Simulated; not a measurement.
Timings for C2H10AlBGe: HF and r²SCAN

C2H10AlBGe (SMILES [BH2][Al]([CH3])[CH2][GeH3]) has 15 atoms, and is taken here as neutral and with spin multiplicity 1. A run at the r²SCAN-D4/def2-SVP level (142 basis functions) finished in 4.2 s, on 2 threads of an AMD EPYC 7R43 (Zen 3). Every run below took under ten seconds.

Neighbour distances include: Ge–C 1.96 Å, Al–C 1.99 to 2.01 Å, Al–B 2.08 Å, Ge–H 1.50 to 1.51 Å. Single points, computed with an electronic-structure code. Each one ran with 2 threads of an AMD EPYC 7R43 (Zen 3).

Method     Basis                     Energy (hartree)  HOMO–LUMO gap (eV)  Wall time  Notes
r²SCAN-D4  def2-SVP (142 functions)  −2425.93415       3.22                4.2 s      no search from other starts
HF         STO-3G (52 functions)     −2395.79147       –                   0.51 s

No ratio is drawn from the two times, since the runs differ in settings.

The r²SCAN-D4/def2-SVP run was launched with:
    dft run input.yaml --threads 2 --pin off --max-ram 5220MiB --events-out events.jsonl --progress --plain --runs-dir runs

Times are wall-clock times, each measured once on a host shared with other jobs, which makes it rough. The program was a development build of December 2026, and later builds may differ in speed. Unless noted, its times include a search for a lower state from other starts. The results hold for the settings shown, and need not be converged.
